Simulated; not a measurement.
# AlN2HSeF at 2 levels of theory: results, times and hardware

AlN2HSeF (SMILES N=[N][Al]([F])[Se]) has 6 atoms, and is taken here as neutral and with spin multiplicity 2. A run at the r²SCAN-D4/def2-SVP level (97 basis functions) needed 4.8 s, on 2 threads of an Arm Neoverse V1. Every run below took under ten seconds.

Neighbour distances include: Al–Se 2.22 Å, Al–F 1.64 Å, Al–N 1.85 Å, N–N 1.19 Å. Single points, computed with an electronic-structure code. Settings: unrestricted. Each one ran with 2 threads of an Arm Neoverse V1.
- r²SCAN-D4 (def2-SVP, 97 functions; no search from other starts): 4.8 s; energy −2853.32619 hartree
- HF (STO-3G, 43 functions): 6.0 s; energy −2818.66589 hartree

No cost ratio is given, since the runs differ in settings. ⟨S²⟩ of the unrestricted determinant reaches 1.09, against 0.75 for a pure spin state.

The r²SCAN-D4/def2-SVP run was launched with `dft run input.yaml --threads 2 --pin off --max-ram 4350MiB --events-out events.jsonl --progress --plain --runs-dir runs`.

Times are wall-clock times, each measured once on a shared host, where other jobs can slow it. The program was a development build of December 2026, and later builds may differ in speed. Unless noted, its times include a search for a lower state from other starts. The results hold for the settings shown, and need not be converged.
